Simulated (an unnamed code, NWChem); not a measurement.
The cost of calculations on C2H8AlBN2

C2H8AlBN2 has 14 atoms, and is taken here as neutral and with spin multiplicity 1. A run at the CCSD(T)/def2-TZVPP level (309 basis functions) took 21 min in the unnamed code, on 4 threads of an Arm Neoverse V2.

Neighbour distances include: Al–N 1.78 to 1.79 Å, Al–C 2.31 Å, Al–B 2.12 Å, C–N 1.42 to 1.46 Å. Single points, run with the unnamed code. Each one ran with 4 threads of an Arm Neoverse V2.

Method     Basis                       Energy (hartree)  Correlation energy (hartree)  HOMO–LUMO gap (eV)  Dipole (D)  Wall time  Notes
LDA        def2-TZVPP (309 functions)  −454.88726        –                             1.20                –           2.2 s
revPBE-D4  def2-TZVPP (309 functions)  −457.78670        –                             1.28                –           3.5 s
B97M-V     def2-TZVPP (309 functions)  −457.80959        –                             1.55                –           13 s
r²SCAN-D4  def2-TZVPP (309 functions)  −457.72039        –                             1.64                0.35        6.5 s      also forces
HSE06-D4   def2-TZVPP (309 functions)  −457.48752        –                             2.40                –           4.4 s
PBE0-D4    def2-TZVPP (309 functions)  −457.50653        –                             3.17                –           4.1 s
ωB97X-V    def2-TZVPP (309 functions)  −457.77345        –                             7.59                –           11 s
B2PLYP     def2-TZVPP (309 functions)  −457.56953        –                             –                   –           11 s       10 frozen orbitals
MP2        def2-QZVPP (595 functions)  −456.96960        −0.99030                      –                   –           31 s       10 frozen orbitals
RPA@PBE    def2-TZVPP (309 functions)  −457.44848        −1.55990                      –                   –           8.5 s      10 frozen orbitals
CCSD(T)    def2-TZVPP (309 functions)  −456.97973        −1.01810                      –                   –           21 min     10 frozen orbitals

With matching settings and hardware, B2PLYP/def2-TZVPP took about 4.9 times as long as LDA/def2-TZVPP, RPA@PBE/def2-TZVPP about 3.9 times and CCSD(T)/def2-TZVPP about 580 times. No ratio to LDA/def2-TZVPP is drawn for r²SCAN-D4/def2-TZVPP or MP2/def2-QZVPP, since the runs differ in settings.

Neighbour distances include: Al–N 1.78 to 1.79 Å, Al–C 2.31 Å, Al–B 2.12 Å, C–N 1.42 to 1.46 Å. Single points, computed with NWChem 7.3.0. Hardware for each run: 1 thread of an Intel Xeon 6975P-C (Granite Rapids).

Method  Basis                   Energy (hartree)  Correlation energy (hartree)  HOMO–LUMO gap (eV)  Dipole (D)  Notes
HF      3-21G (74 functions)    −453.36264        –                             9.45                0.70        also forces
B3LYP   6-31G* (110 functions)  −457.78866        –                             –                   0.23        Cartesian functions; also forces
CCSD    3-21G (74 functions)    −453.88377        −0.52113                      –                   –           10 frozen orbitals

No ratio to HF/3-21G is drawn for B3LYP/6-31G* or CCSD/3-21G, since the runs differ in settings.

The CCSD(T)/def2-TZVPP run was launched with:
    dft run in.yaml --threads 4 --pin off --events-out ev --progress --plain --max-ram 10444MiB

Each time is the wall time of a single run on a host shared with other jobs, which makes it rough. The unnamed code was a development build of December 2026, and later builds may differ in speed. Unless noted, its times include a search for a lower state from other starts. The results hold for the settings shown, and need not be converged.
